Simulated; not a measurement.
# How long does r²SCAN take for NiGe?

The system is a crystal of composition NiGe. A relaxation of cell and atoms at the r²SCAN level (8 atoms, 8×10×6 k mesh) finished in 5.2 min, on 4 threads of an Arm Neoverse V1. Every run below took under ten minutes.

Starting cell: 8 atoms, space group Pnma, edges of 5.397, 3.481 and 5.846 Å, angles of 90°, 13.73 Å³ per atom. Relaxations of cell and atoms, run with an electronic-structure code. Settings: an 8×10×6 k mesh; no spin polarisation. Each one ran with 4 threads of an Arm Neoverse V1.
- LDA (plane waves to 420 eV with PAW; also fields on a grid): 2.4 min; relaxed volume 12.74 Å³/atom, no gap
- PBEsol (plane waves to 420 eV with PAW; also fields on a grid): 1.7 min; relaxed volume 13.10 Å³/atom, no gap
- r²SCAN (plane waves to 500 eV with PAW): 5.2 min; relaxed volume 13.29 Å³/atom, no gap

No ratio to LDA is drawn for r²SCAN, since the runs differ in settings.

The r²SCAN run was launched with `dft run input.yaml --threads 4 --pin off --max-ram 10240MiB --backend cpu --events-out ev --progress --plain --runs-dir out`.

Times are wall-clock times, each measured once on a shared host, where other jobs can slow it. The times of the program are those of a development build of December 2026. The results hold for the settings shown, and need not be converged.
